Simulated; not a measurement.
How long does r²SCAN take for C2F3O?

C2F3O (SMILES F[C]O[C+](F)F) has 6 atoms, and is taken here with a charge of +1 and with spin multiplicity 1. A run at the r²SCAN-D4/def2-SVP level (84 basis functions) needed 5.7 s, on 1 thread of an Intel Xeon at 2.5 GHz (Skylake/Cascade Lake). Every run below took under ten seconds.

Neighbour distances: C–F 1.25 to 1.27 Å, C–O 1.24 to 1.30 Å. Single points, run with an electronic-structure code. Each one ran with 1 thread of an Intel Xeon at 2.5 GHz (Skylake/Cascade Lake).

Method     Basis                    Energy (hartree)  HOMO–LUMO gap (eV)  Wall time  Notes
r²SCAN-D4  def2-SVP (84 functions)  −449.93000        3.12                5.7 s      no search from other starts
HF         STO-3G (30 functions)    −442.39669        –                   1.0 s

No ratio is drawn from the two times, since the runs differ in settings. A busy host probably lengthened the run of r²SCAN-D4/def2-SVP.

The r²SCAN-D4/def2-SVP run was launched with:
    dft run input.yaml --threads 1 --pin off --max-ram 2610MiB --events-out events.jsonl --progress --plain --runs-dir runs

Each time is the wall time of a single run on a shared host, where other jobs can slow it. The program was a development build of December 2026, and later builds may differ in speed. Unless noted, its times include a search for a lower state from other starts. Results belong to these settings; their convergence is not shown here.
